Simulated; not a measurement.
# MgAl15N16 at 3 levels of theory: results, times and hardware

The system is a supercell of composition MgAl15N16 with a charge of +1 per cell. A run at the HSE06 level (32 atoms, 1×1×1 shifted k mesh) took 23 s, on 8 threads of an Arm Neoverse V2, building on an earlier run.

Cell: 32 atoms, edges of 6.260, 6.260 and 10.035 Å, angles of 90°, 90° and 120°, 10.64 Å³ per atom. Single points with forces, computed with an electronic-structure code. Settings: a 1×1×1 shifted k mesh; no spin polarisation. Each run used 8 threads of an Arm Neoverse V2.

| Method | Basis | Gap (eV) | Largest force (eV/Å) | Wall time | Notes |
| --- | --- | --- | --- | --- | --- |
| PBE | PAW (an earlier set), 550 eV | 0.08 | 0.018 | 2.2 s |  |
| r²SCAN | PAW (an earlier set), 500 eV | 0.09 | 0.094 | 3.8 s |  |
| HSE06 | PAW (an earlier set), 420 eV | 0.56 | 0.248 | 23 s | started from an earlier run; also populations and analysis of states |

No ratio to PBE is drawn for r²SCAN or HSE06, since the runs differ in settings. At one k point in this cell, the results of HSE06 may be off.

The HSE06 run was launched with `dft run input.yaml --threads 8 --pin off --max-ram 19783MiB --backend cpu --events-out ev --progress --plain --runs-dir out`.

Each time is the wall time of a single run on a shared host, where other jobs can slow it. The program was a development build of December 2026, and later builds may differ in speed. Gaps lie between the cell's highest filled and lowest empty level on the k mesh. The 1×1×1 mesh is coarse, and a denser one would cost more. The results hold for the settings shown, and need not be converged.
